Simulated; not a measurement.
Cs2I2: results and run times by method

Cs2I2 has 4 atoms, and is taken here as neutral and with spin multiplicity 3, which need not be its ground state. A run at the PBE0-D4/def2-TZVPD level (182 basis functions) finished in 29 s, on 4 threads of an Arm Neoverse V1. Every run below took under a minute.

Neighbour distances: Cs–Cs 4.95 Å, Cs–I 3.70 to 3.71 Å. Single points, run with an electronic-structure code. Settings: def2-TZVPD (182 functions); unrestricted; no search from other starts; core potential. Each run used 4 threads of an Arm Neoverse V1.

Method     Energy (hartree)  Wall time  Notes
PBE-D4     −635.80104        15 s       started from an earlier run
r²SCAN-D4  −636.05871        37 s       started from an earlier run
PBE0-D4    −635.82700        29 s

No ratio to PBE-D4 is drawn for r²SCAN-D4 or PBE0-D4, because of different settings or a start from an earlier run.

The PBE0-D4 run was launched with:
    dft run in.yaml --threads 4 --pin off --events-out ev --progress --plain --max-ram 3916MiB

Each time is the wall time of a single run on a shared host, where other jobs can slow it. The program was a development build of December 2026, and later builds may differ in speed. The results hold for the settings shown, and need not be converged.
